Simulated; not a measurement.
# Si2HOF at 2 levels of theory: results, times and hardware

Si2HOF (SMILES O=[SiH][Si]F) has 5 atoms, and is taken here as neutral and with spin multiplicity 3, which need not be its ground state. A run at the r²SCAN-D4/def2-SVP level (69 basis functions) took 2.5 s, on 1 thread of an Intel Xeon at 2.7 GHz.

Neighbour distances: Si–Si 2.24 Å, Si–F 1.66 Å, Si–O 1.51 Å, Si–H 1.46 Å. Single points, computed with an electronic-structure code. Settings: unrestricted. Hardware for each run: 1 thread of an Intel Xeon at 2.7 GHz.

| Method | Basis | Energy (hartree) | Wall time | Notes |
| --- | --- | --- | --- | --- |
| r²SCAN-D4 | def2-SVP (69 functions) | −754.15955 | 2.5 s | no search from other starts |
| HF | STO-3G (29 functions) | −743.54274 | 0.69 s |  |

No cost ratio is given, since the runs differ in settings. ⟨S²⟩ of the unrestricted determinant reaches 2.46, against 2.00 for a pure spin state.

The r²SCAN-D4/def2-SVP run was launched with `dft run input.yaml --threads 1 --pin off --max-ram 2610MiB --events-out events.jsonl --progress --plain --runs-dir runs`.

Each time is the wall time of a single run on a shared host, where other jobs can slow it. The program was a development build of December 2026, and later builds may differ in speed. Unless noted, its times include a search for a lower state from other starts. The results hold for the settings shown, and need not be converged.
